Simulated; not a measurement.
# How long does CCSD(T) take for CH4SSe?

CH4SSe has 7 atoms, and is taken here as neutral and with spin multiplicity 1. A run at the CCSD(T)/def2-TZVPP level (177 basis functions) took 84 s, on 2 threads of an Intel Xeon Platinum 8259CL (Cascade Lake). Every run below took under five minutes.

Neighbour distances include: Se–S 2.52 Å, C–S 1.57 Å, Se–H 1.47 Å, S–H 1.34 to 1.38 Å. Single points, run with an electronic-structure code. Settings: def2-TZVPP (177 functions). Hardware for each run: 2 threads of an Intel Xeon Platinum 8259CL (Cascade Lake).

| Method | Energy (hartree) | Correlation energy (hartree) | HOMO–LUMO gap (eV) | Wall time | Notes |
| --- | --- | --- | --- | --- | --- |
| PBE-D4 | −2839.52374 | – | – | 3.0 s |  |
| r²SCAN-D4 | −2840.03707 | – | – | 5.5 s |  |
| B3LYP-D4 | −2840.15930 | – | – | 3.9 s |  |
| PBE0-D4 | −2839.62186 | – | 3.87 | 6.0 s |  |
| ωB97M-V | −2839.88970 | – | – | 13 s |  |
| CCSD(T) | −2838.08805 | −0.72736 | – | 84 s | 15 frozen orbitals |

With matching settings and hardware, r²SCAN-D4 took about 1.9 times as long as PBE-D4, ωB97M-V about 4.4 times and CCSD(T) about 28 times.

The CCSD(T) run was launched with `dft run in.yaml --threads 2 --pin off --events-out ev --progress --plain --max-ram 4352MiB`.

Times are wall-clock times, each measured once on a shared host, where other jobs can slow it. The program was a development build of December 2026, and later builds may differ in speed. Unless noted, its times include a search for a lower state from other starts. Results belong to these settings; their convergence is not shown here.
